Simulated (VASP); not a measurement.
# Timings for Al2H: PBE and r²SCAN

The system is a crystal of composition Al2H. A run at the r²SCAN level (3 atoms, 18×18×10 k mesh) finished in 2.1 min in VASP, with 1 MPI rank on an Intel Xeon. Every run below took under five minutes.

Cell: 3 atoms, space group P-3m1, edges of 2.854, 2.854 and 5.068 Å, angles of 90°, 90° and 120°, 11.92 Å³ per atom. Single points with forces and stress, run with VASP 6.6.1. Settings: an 18×18×10 k mesh; no spin polarisation. Hardware for each run: 1 MPI rank on an Intel Xeon.
- PBE (plane waves to 500 eV with PAW (Al, H); also fields on a grid): 36 s; no gap, pressure −0.1 GPa, largest force 0.001 eV/Å
- r²SCAN (plane waves to 550 eV with PAW (Al, H)): 2.1 min; no gap, pressure −3.8 GPa, largest force 0.011 eV/Å

No ratio is drawn from the two times, since the runs differ in settings. The time of r²SCAN includes a first step with PBE, which took 32 s.

Each step of the r²SCAN run was launched with `mpirun -np 1 vasp_std > vasp.out`.

Times are wall-clock times, each measured once on a shared host, where other jobs can slow it. Results belong to these settings; their convergence is not shown here.
